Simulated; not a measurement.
# The cost of calculations on CH2NaOSn

CH2NaOSn has 6 atoms, and is taken here with a charge of −1 and with spin multiplicity 3, which need not be its ground state. A run at the CCSD(T)/def2-SVPD level (109 basis functions) needed 66 s, on 2 threads of an Intel Xeon at 2.7 GHz. Every run below took under five minutes.

Neighbour distances include: Na–Sn 3.69 Å, Sn–C 2.23 Å, Na–O 2.28 Å, C–O 1.24 Å. Single points, run with an electronic-structure code. Settings: unrestricted; core potential. Hardware for each run: 2 threads of an Intel Xeon at 2.7 GHz.

| Method | Basis | Energy (hartree) | Correlation energy (hartree) | Wall time | Notes |
| --- | --- | --- | --- | --- | --- |
| MP2 | def2-TZVPPD (202 functions) | −490.03833 | −0.87592 | 31 s | 7 frozen orbitals |
| CCSD(T) | def2-SVPD (109 functions) | −489.45143 | −0.48529 | 66 s | 7 frozen orbitals |

No ratio is drawn from the two times, since the runs differ in settings.

The CCSD(T)/def2-SVPD run was launched with `dft run input.yaml --threads 2 --pin off --max-ram 4350MiB --events-out events.jsonl --progress --plain --runs-dir runs`.

Each time is the wall time of a single run on a host shared with other jobs, which makes it rough. The times of the program are those of a development build of December 2026. Unless noted, its times include a search for a lower state from other starts. The results hold for the settings shown, and need not be converged.
